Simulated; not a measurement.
# How long does r²SCAN take for C4H8ClFO?

C4H8ClFO (SMILES COC(C)C(F)Cl) has 15 atoms, and is taken here as neutral and with spin multiplicity 1. A run at the r²SCAN-D4/def2-SVP level (142 basis functions) finished in 2.3 s, on 4 threads of an Arm Neoverse V1. Every run below took under ten seconds.

Neighbour distances include: C–Cl 1.78 Å, C–F 1.36 Å, C–O 1.41 Å, C–C 1.52 to 1.54 Å. Single points, run with an electronic-structure code. Each run used 4 threads of an Arm Neoverse V1.

| Method | Basis | Energy (hartree) | Wall time | Notes |
| --- | --- | --- | --- | --- |
| r²SCAN-D4 | def2-SVP (142 functions) | −791.89110 | 2.3 s | no search from other starts |
| HF | STO-3G (47 functions) | −780.74299 | 0.20 s |  |

No ratio is drawn from the two times, since the runs differ in settings.

The r²SCAN-D4/def2-SVP run was launched with `dft run input.yaml --threads 4 --pin off --max-ram 7830MiB --events-out events.jsonl --progress --plain --runs-dir runs`.

Times are wall-clock times, each measured once on a shared host, where other jobs can slow it. The times of the program are those of a development build of December 2026. Unless noted, its times include a search for a lower state from other starts. Results belong to these settings; their convergence is not shown here.
